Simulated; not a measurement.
# Timings for Si12HO24: PBE, HSE06 and more

The system is a supercell of composition Si12HO24 with a charge of −1 per cell. A run at the HSE06 level (37 atoms, 1×1×1 shifted k mesh) needed 9.4 s, on 8 threads of an Intel Xeon 6975P-C (Granite Rapids). Every run below took under ten seconds.

Cell: 37 atoms, edges of 7.454, 7.454 and 10.042 Å, angles of 70.3°, 70.3° and 71.4°, 13.00 Å³ per atom. Single points with forces, computed with an electronic-structure code. Settings: no spin polarisation. Each one ran with 8 threads of an Intel Xeon 6975P-C (Granite Rapids).

| Method | Basis | k mesh | Gap (eV) | Largest force (eV/Å) | Wall time |
| --- | --- | --- | --- | --- | --- |
| LDA | PAW (an earlier set), 420 eV | 1×1×1 shifted | 4.12 | 0.440 | 0.96 s |
| PBE | PAW (an earlier set), 420 eV | 2×2×2 shifted | 4.40 | 0.040 | 2.4 s |
| r²SCAN | PAW (an earlier set), 500 eV | 1×1×1 shifted | 4.97 | 0.378 | 2.0 s |
| HSE06 | PAW (an earlier set), 420 eV | 1×1×1 shifted | 5.96 | 0.449 | 9.4 s |

No ratio to PBE is drawn for r²SCAN or HSE06, since the runs differ in settings. The gap is 1.84 eV wider with HSE06 than with LDA.

The HSE06 run was launched with `dft run input.yaml --threads 8 --pin off --max-ram 18841MiB --backend cpu --events-out ev --progress --plain --runs-dir out`.

Times are wall-clock times, each measured once on a shared host, where other jobs can slow it. The times of the program are those of a development build of December 2026. Gaps lie between the cell's highest filled and lowest empty level on the k mesh. The 1×1×1 mesh is coarse, and a denser one would cost more. Results belong to these settings; their convergence is not shown here.
